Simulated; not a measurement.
# C6H7CuO3: results and run times by method

C6H7CuO3 has 17 atoms, and is taken here with a charge of +1 and with spin multiplicity 2. A run at the PBE0-D4/def2-TZVP level (366 basis functions) needed 2.4 min, on 4 threads of an Arm Neoverse V2. Every run below took under five minutes.

Neighbour distances include: Cu–O 1.93 Å, Cu–C 1.77 Å, C–O 1.15 to 1.27 Å, C–C 1.41 to 1.51 Å. Single points, computed with an electronic-structure code. Settings: def2-TZVP (366 functions); unrestricted; no search from other starts. Each one ran with 4 threads of an Arm Neoverse V2.

| Method | Energy (hartree) | Wall time | Notes |
| --- | --- | --- | --- |
| PBE-D4 | −2098.25978 | 37 s | started from an earlier run |
| revPBE-D4 | −2098.83399 | 41 s | started from an earlier run |
| PBE0-D4 | −2098.24006 | 2.4 min |  |

No ratio to PBE-D4 is drawn for PBE0-D4, since the runs differ in settings.

The PBE0-D4 run was launched with `dft run in.yaml --threads 4 --pin off --events-out ev --progress --plain --max-ram 6963MiB`.

Each time is the wall time of a single run on a shared host, where other jobs can slow it. The times of the program are those of a development build of December 2026. The results hold for the settings shown, and need not be converged.
